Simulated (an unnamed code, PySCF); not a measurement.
# SiN2H6S at 13 levels of theory: results, times and hardware

SiN2H6S (SMILES N[SiH](N)S) has 10 atoms, and is taken here as neutral and with spin multiplicity 1. A run at the CCSD(T)/def2-TZVPP level (230 basis functions) finished in 2.2 min in the unnamed code, on 2 threads of an Arm Neoverse V1.

Neighbour distances include: Si–S 2.15 Å, Si–N 1.70 to 1.71 Å, S–H 1.34 Å, Si–H 1.49 Å. Single points, computed with the unnamed code. Hardware for each run: 2 threads of an Arm Neoverse V1.

| Method | Basis | Energy (hartree) | Correlation energy (hartree) | HOMO–LUMO gap (eV) | Dipole (D) | Wall time | Notes |
| --- | --- | --- | --- | --- | --- | --- | --- |
| LDA | def2-TZVPP (230 functions) | −797.51472 | – | 5.51 | – | 2.0 s |  |
| BLYP-D4 | def2-TZVPP (230 functions) | −800.94033 | – | 5.41 | – | 3.6 s |  |
| B97M-V | def2-TZVPP (230 functions) | −800.78069 | – | 6.09 | – | 15 s |  |
| r²SCAN-D4 | def2-TZVPP (230 functions) | −800.86150 | – | 6.24 | 1.55 | 8.0 s | also forces |
| HSE06-D4 | def2-TZVPP (230 functions) | −800.57014 | – | 6.92 | – | 4.4 s |  |
| PBE0-D4 | def2-TZVPP (230 functions) | −800.59050 | – | 7.70 | – | 4.7 s |  |
| r²SCAN0-D4 | def2-TZVPP (230 functions) | −800.84054 | – | 8.19 | – | 7.5 s |  |
| B2PLYP | def2-TZVPP (230 functions) | −800.63866 | – | – | – | 7.5 s | 12 frozen orbitals |
| MP2 | def2-QZVPP (434 functions) | −799.85273 | −0.78991 | – | – | 29 s | 12 frozen orbitals |
| RPA@PBE | def2-TZVPP (230 functions) | −800.20261 | −1.21516 | – | – | 8.0 s | 12 frozen orbitals |
| CCSD(T) | def2-TZVPP (230 functions) | −799.84283 | −0.80659 | – | – | 2.2 min | 12 frozen orbitals |

With matching settings and hardware, B2PLYP/def2-TZVPP took about 3.7 times as long as LDA/def2-TZVPP, RPA@PBE/def2-TZVPP about 4.0 times and CCSD(T)/def2-TZVPP about 64 times. No ratio to LDA/def2-TZVPP is drawn for r²SCAN-D4/def2-TZVPP or MP2/def2-QZVPP, since the runs differ in settings.

Another geometry was used too. Neighbour distances include: Si–S 2.16 Å, Si–N 1.72 Å, S–H 1.35 Å, Si–H 1.50 Å. NMR calculations, computed with PySCF 2.14.0 (with in-house routines). Settings: pcSseg-2 (242 functions); density fitting. Each run used 1 thread of an Arm Neoverse V1.

| Method | Mean H shielding (ppm) | HOMO–LUMO gap (eV) |
| --- | --- | --- |
| PBE | 29.62 | 5.29 |
| B3LYP | 29.90 | 6.81 |

The CCSD(T)/def2-TZVPP run was launched with `dft run in.yaml --threads 2 --pin off --events-out ev --progress --plain --max-ram 4352MiB`.

Each time is the wall time of a single run on a shared host, where other jobs can slow it. The unnamed code was a development build of December 2026, and later builds may differ in speed. Unless noted, its times include a search for a lower state from other starts. Results belong to these settings; their convergence is not shown here.
